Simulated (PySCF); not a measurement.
# PrH5O: results and run times by method

PrH5O has 7 atoms, and is taken here as neutral and with spin multiplicity 1. A run at the ωB97X level (72 basis functions) needed 3.5 s in PySCF, on 2 threads of an Arm Neoverse V2, building on an earlier run. Every run below took under ten seconds.

Neighbour distances: Pr–O 2.44 Å, Pr–H 2.10 to 2.42 Å, O–H 0.96 to 1.02 Å. Single points with forces, run with PySCF 2.14.0. Settings: Pr lcecp-1-SVP with ECP48, H def2-SVP, O def2-SVP (72 functions); density fitting; 2 f electrons in the core, outside the multiplicity; started from an earlier run. Each one ran with 2 threads of an Arm Neoverse V2.

| Method | Energy (hartree) | HOMO–LUMO gap (eV) | Dipole (D) | Wall time |
| --- | --- | --- | --- | --- |
| M06-L | −110.97471 | 4.18 | 3.85 | 4.5 s |
| ωB97X | −110.96146 | 9.42 | 4.08 | 3.5 s |

No cost ratio is given, because of a start from an earlier run.

The ωB97X run was launched with `OMP_NUM_THREADS=2 python run.py`.

Each time is the wall time of a single run on a shared host, where other jobs can slow it. The results hold for the settings shown, and need not be converged.
